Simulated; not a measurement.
# In32As32F: results and run times by method

The system is a supercell of composition In32As32F with a charge of −1 per cell. A run at the HSE06 level (65 atoms, 1×1×1 shifted k mesh) finished in 89 s, on one NVIDIA H100 GPU and 4 threads of an AMD EPYC 7R13 (Zen 3). Every run below took under five minutes.

Cell: 65 atoms, edges of 12.175 Å, angles of 90°, 27.76 Å³ per atom. Single points with forces, populations and analysis of states, computed with an electronic-structure code. Settings: a 1×1×1 shifted k mesh; no spin polarisation; symmetry off. Each run used one NVIDIA H100 GPU and 4 threads of an AMD EPYC 7R13 (Zen 3).
- r²SCAN (plane waves to 500 eV with PAW): 10 s; gap 1.56 eV, largest force 0.055 eV/Å
- HSE06 (plane waves to 420 eV with PAW; also fields on a grid): 89 s; gap 1.91 eV, largest force 0.053 eV/Å

No ratio is drawn from the two times, since the runs differ in settings. At one k point in this cell, the results of HSE06 may be off.

The HSE06 run was launched with `dft run in.yaml --threads 4 --pin off --max-ram 42750MiB --runs-dir r --events-out ev --progress --plain --backend cuda --devices 0, --max-vram 37GiB`.

Each time is the wall time of a single run on a shared host, where other jobs can slow it. Other jobs may have used the GPU too. The times of the program are those of a development build of December 2026. Gaps lie between the cell's highest filled and lowest empty level on the k mesh. Results belong to these settings; their convergence is not shown here.
